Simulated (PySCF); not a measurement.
# Timings for C8H20N2Si3: WP04 and LC-ωPBE

C8H20N2Si3 (SMILES C=C[SiH](C)N[SiH](C=C)N[SiH](C)C=C) has 33 atoms, and is taken here as neutral and with spin multiplicity 1. An NMR calculation at the LC-ωPBE/6-31G* level (234 basis functions) took 2.5 min in PySCF, on 1 thread of an Arm Neoverse V1. Every run below took under five minutes.

Neighbour distances include: Si–N 1.73 Å, Si–C 1.88 to 1.90 Å, C–C 1.32 Å, Si–H 1.47 to 1.48 Å. NMR calculations, run with PySCF 2.14.0 (with in-house routines). Settings: 6-31G* (234 functions); density fitting. Each run used 1 thread of an Arm Neoverse V1.

| Method | Mean C shielding (ppm) | Mean H shielding (ppm) | HOMO–LUMO gap (eV) | Wall time |
| --- | --- | --- | --- | --- |
| LC-ωPBE | 100.1 | 28.85 | 11.70 | 2.5 min |
| WP04 | 92.8 | 29.41 | 5.79 | 87 s |

Each time is the wall time of a single run on a host shared with other jobs, which makes it rough. Results belong to these settings; their convergence is not shown here.
